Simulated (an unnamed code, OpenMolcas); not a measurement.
# AlBH4S at 15 levels of theory: results, times and hardware

AlBH4S (SMILES B[S][AlH2]) has 7 atoms, and is taken here as neutral and with spin multiplicity 1. A run at the CCSD(T)/def2-TZVPP level (171 basis functions) needed 16 s in the unnamed code, on 2 threads of an Arm Neoverse V1.

Neighbour distances: Al–S 2.20 Å, B–S 1.79 Å, Al–H 1.58 Å, B–H 1.19 Å. Single points, run with the unnamed code. Hardware for each run: 2 threads of an Arm Neoverse V1.

| Method | Basis | Energy (hartree) | Correlation energy (hartree) | HOMO–LUMO gap (eV) | Dipole (D) | Wall time | Notes |
| --- | --- | --- | --- | --- | --- | --- | --- |
| BLYP-D4 | def2-TZVPP (171 functions) | −667.92372 | – | 4.26 | – | 1.6 s |  |
| revPBE-D4 | def2-TZVPP (171 functions) | −667.81109 | – | 4.30 | – | 1.5 s |  |
| B97M-V | def2-TZVPP (171 functions) | −667.79127 | – | 4.81 | – | 8.5 s |  |
| r²SCAN-D4 | def2-TZVPP (171 functions) | −667.85801 | – | 4.82 | 0.90 | 4.2 s | also forces |
| HSE06-D4 | def2-TZVPP (171 functions) | −667.62479 | – | 5.53 | – | 2.4 s |  |
| PBE0-D4 | def2-TZVPP (171 functions) | −667.64088 | – | 6.30 | – | 2.1 s |  |
| r²SCAN0-D4 | def2-TZVPP (171 functions) | −667.84988 | – | 6.67 | – | 4.0 s |  |
| PBE-QIDH | def2-TZVPP (171 functions) | −667.46006 | – | – | – | 3.6 s | 11 frozen orbitals |
| MP2 | def2-QZVPP (317 functions) | −666.93707 | −0.38740 | – | – | 9.5 s | 11 frozen orbitals |
| RPA@PBE | def2-TZVPP (171 functions) | −667.16759 | −0.67534 | – | – | 2.9 s | 11 frozen orbitals |
| CCSD(T) | def2-TZVPP (171 functions) | −666.94970 | −0.41951 | – | – | 16 s | 11 frozen orbitals |

With matching settings and hardware, PBE-QIDH/def2-TZVPP took about 2.3 times as long as BLYP-D4/def2-TZVPP, RPA@PBE/def2-TZVPP about 1.9 times and CCSD(T)/def2-TZVPP about 10 times. No ratio to BLYP-D4/def2-TZVPP is drawn for r²SCAN-D4/def2-TZVPP or MP2/def2-QZVPP, since the runs differ in settings.

Another geometry was used too. Neighbour distances: Al–S 2.21 Å, B–S 1.77 Å, Al–H 1.54 Å, B–H 1.17 to 1.18 Å. Single points, computed with OpenMolcas 26.06. Hardware for each run: 1 thread of an AMD EPYC 7571.

| Method | Basis | Energy (hartree) | Correlation energy (hartree) | HOMO–LUMO gap (eV) | Dipole (D) | Notes |
| --- | --- | --- | --- | --- | --- | --- |
| SVWN5 | def2-TZVP (129 functions) | −665.18678 | – | 4.07 | 0.86 | also forces |
| HF | def2-SVP (70 functions) | −666.27789 | – | 12.13 | 1.04 | also forces |
| PBE0 | def2-SVP (70 functions) | −667.38285 | – | 6.35 | 0.95 | also forces |
| MP2 | STO-3G (27 functions) | −659.03065 | −0.09384 | – | – | 11 frozen orbitals |
| CCSD | ANO-R1 (70 functions) | −668.34451 | −0.32350 | – | – | 11 frozen orbitals; sfX2C; Cholesky decomposition |

The CCSD(T)/def2-TZVPP run was launched with `dft run in.yaml --threads 2 --pin off --events-out ev --progress --plain --max-ram 4352MiB`.

Each time is the wall time of a single run on a host shared with other jobs, which makes it rough. The times of the unnamed code are those of a development build of December 2026. Unless noted, its times include a search for a lower state from other starts. The results hold for the settings shown, and need not be converged.
